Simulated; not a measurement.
# Timings for Zn8Ga16O32: r²SCAN and HSE06

The system is a supercell of composition Zn8Ga16O32. A run at the HSE06 level (56 atoms, 1×1×1 shifted k mesh) took 21 s, on one NVIDIA GB300 GPU and 8 threads of an Arm Neoverse V2. Every run below took under a minute.

Cell: 56 atoms, edges of 8.340 Å, angles of 90°, 10.36 Å³ per atom. Single points with forces, populations and analysis of states, computed with an electronic-structure code. Settings: a 1×1×1 shifted k mesh; no spin polarisation; symmetry off. Each run used one NVIDIA GB300 GPU and 8 threads of an Arm Neoverse V2.

| Method | Basis | Gap (eV) | Largest force (eV/Å) | Wall time |
| --- | --- | --- | --- | --- |
| r²SCAN | PAW, 500 eV | 3.72 | 0.149 | 4.8 s |
| HSE06 | PAW, 420 eV | 5.04 | 0.273 | 21 s |

No cost ratio is given, since the runs differ in settings.

The HSE06 run was launched with `dft run in.yaml --threads 8 --pin off --max-ram 118750MiB --runs-dir r --events-out ev --progress --plain --backend cuda --devices 0,`.

Each time is the wall time of a single run on a shared host, where other jobs can slow it. Other jobs may have used the GPU too. The program was a development build of December 2026, and later builds may differ in speed. Gaps lie between the cell's highest filled and lowest empty level on the k mesh. The 1×1×1 mesh is coarse, and a denser one would cost more. The results hold for the settings shown, and need not be converged.
